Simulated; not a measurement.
# The cost of calculations on C3H5B

C3H5B has 9 atoms, and is taken here as neutral and with spin multiplicity 1. A run at the CCSD(T)/def2-TZVPP level (194 basis functions) finished in 16 s, on 2 threads of an AMD EPYC 9B45 (Zen 5). Every run below took under a minute.

Neighbour distances: C–C 1.34 to 1.48 Å, B–C 1.52 Å, C–H 1.09 Å. Single points, run with an electronic-structure code. Settings: def2-TZVPP (194 functions). Each run used 2 threads of an AMD EPYC 9B45 (Zen 5).

| Method | Energy (hartree) | Correlation energy (hartree) | HOMO–LUMO gap (eV) | Wall time | Notes |
| --- | --- | --- | --- | --- | --- |
| PBE-D4 | −141.87983 | – | – | 0.75 s |  |
| r²SCAN-D4 | −141.98791 | – | – | 1.2 s |  |
| B3LYP-D4 | −142.10604 | – | – | 1.0 s |  |
| PBE0-D4 | −141.90175 | – | 3.93 | 1.0 s |  |
| ωB97M-V | −142.01459 | – | – | 2.6 s |  |
| CCSD(T) | −141.75608 | −0.63177 | – | 16 s | 4 frozen orbitals |

On like hardware and at like settings, ωB97M-V took about 2.1 times as long as r²SCAN-D4, and CCSD(T) about 12 times.

The CCSD(T) run was launched with `dft run in.yaml --threads 2 --pin off --events-out ev --progress --plain --max-ram 4352MiB`.

Each time is the wall time of a single run on a shared host, where other jobs can slow it. The program was a development build of December 2026, and later builds may differ in speed. Unless noted, its times include a search for a lower state from other starts. The results hold for the settings shown, and need not be converged.
